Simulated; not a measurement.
# C5H6BrN at 3 levels of theory: results, times and hardware

C5H6BrN (SMILES Cc1c[nH]cc1Br) has 13 atoms, and is taken here as neutral and with spin multiplicity 1. A run at the CCSD(T)/def2-SVP level (146 basis functions) took 18 s, on 2 threads of an Intel Xeon 6975P-C (Granite Rapids).

Neighbour distances include: C–Br 1.89 Å, C–N 1.38 Å, C–C 1.39 to 1.50 Å, N–H 1.02 Å. Single points, computed with an electronic-structure code. Each one ran with 2 threads of an Intel Xeon 6975P-C (Granite Rapids).
- MP2 (def2-TZVPP, 318 functions; 15 frozen orbitals): 10 s; energy −2821.06356 hartree, correlation energy −1.29594 hartree
- CCSD(T) (def2-SVP, 146 functions; 15 frozen orbitals): 18 s; energy −2820.32806 hartree, correlation energy −1.14610 hartree

No ratio is drawn from the two times, since the runs differ in settings.

Another geometry was used too. Neighbour distances include: C–Br 1.89 Å, C–N 1.36 Å, C–C 1.37 to 1.49 Å, N–H 1.01 Å. Single point, run with an electronic-structure code. Settings: def2-SVP (146 functions); no search from other starts. r²SCAN-D4 took 1.8 s on 2 threads of an Intel Xeon 6975P-C (Granite Rapids). Result: energy −2822.40002 hartree, HOMO–LUMO gap 5.31 eV.

The CCSD(T)/def2-SVP run was launched with `dft run input.yaml --threads 2 --pin off --max-ram 5220MiB --events-out events.jsonl --progress --plain --runs-dir runs`.

Times are wall-clock times, each measured once on a host shared with other jobs, which makes it rough. The program was a development build of December 2026, and later builds may differ in speed. Unless noted, its times include a search for a lower state from other starts. The results hold for the settings shown, and need not be converged.
